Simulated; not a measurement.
# B2HClF2: results and run times by method

B2HClF2 (SMILES FB(F)Cl.[BH]) has 6 atoms, and is taken here as neutral and with spin multiplicity 1. A run at the MP2/def2-TZVPD level (209 basis functions) took 9.0 s, on 1 thread of an Intel Xeon at 2.7 GHz. Every run below took under a minute.

Neighbour distances: B–Cl 1.74 Å, B–F 1.31 Å, B–H 1.23 Å. No bond of normal length joins BH and BClF2, which come within 3.66 Å. Single points, run with an electronic-structure code. Settings: def2-TZVPD (209 functions). Hardware for each run: 1 thread of an Intel Xeon at 2.7 GHz.
- r²SCAN: 8.1 s; energy −710.15089 hartree
- B3LYP-D3(BJ): 9.9 s; energy −710.33626 hartree
- CAM-B3LYP: 9.6 s; energy −710.24326 hartree
- MP2 (9 frozen orbitals): 9.0 s; energy −709.32385 hartree, correlation energy −0.84874 hartree

With matching settings and hardware, CAM-B3LYP took about 1.2 times as long as r²SCAN, and MP2 about 1.1 times. No ratio to r²SCAN is drawn for B3LYP-D3(BJ), because of possibly different loads on the hosts.

The MP2 run was launched with `dft run in.yaml --threads 1 --pin off --max-ram 2610MiB --events-out events.jsonl --progress --plain --runs-dir runs`.

Times are wall-clock times, each measured once on a host shared with other jobs, which makes it rough. The times of the program are those of a development build of December 2026. Unless noted, its times include a search for a lower state from other starts. The results hold for the settings shown, and need not be converged.
